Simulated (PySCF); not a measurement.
# C4H14Si4: results and run times by method

C4H14Si4 (SMILES C=CC[SiH]1[SiH2][SiH2][SiH]1C) has 22 atoms, and is taken here as neutral and with spin multiplicity 1. An NMR calculation at the PBE0/pcSseg-1 level (234 basis functions) took 63 s in PySCF, on 1 thread of an Arm Neoverse V1.

Neighbour distances include: Si–Si 2.36 to 2.37 Å, Si–C 1.89 to 1.91 Å, C–C 1.34 to 1.49 Å, Si–H 1.50 Å. NMR calculations, computed with PySCF 2.14.0 (with in-house routines). Settings: pcSseg-1 (234 functions); density fitting. Hardware for each run: 1 thread of an Arm Neoverse V1.

| Method | Mean C shielding (ppm) | Mean H shielding (ppm) | HOMO–LUMO gap (eV) | Wall time | Notes |
| --- | --- | --- | --- | --- | --- |
| PBE0 | 115.1 | 28.00 | 6.09 | 63 s | also field gradients |
| mPW1PW91 | 114.3 | 28.07 | 6.12 | 64 s |  |

No ratio is drawn from the two times, since the runs differ in settings.

Times are wall-clock times, each measured once on a shared host, where other jobs can slow it. The results hold for the settings shown, and need not be converged.
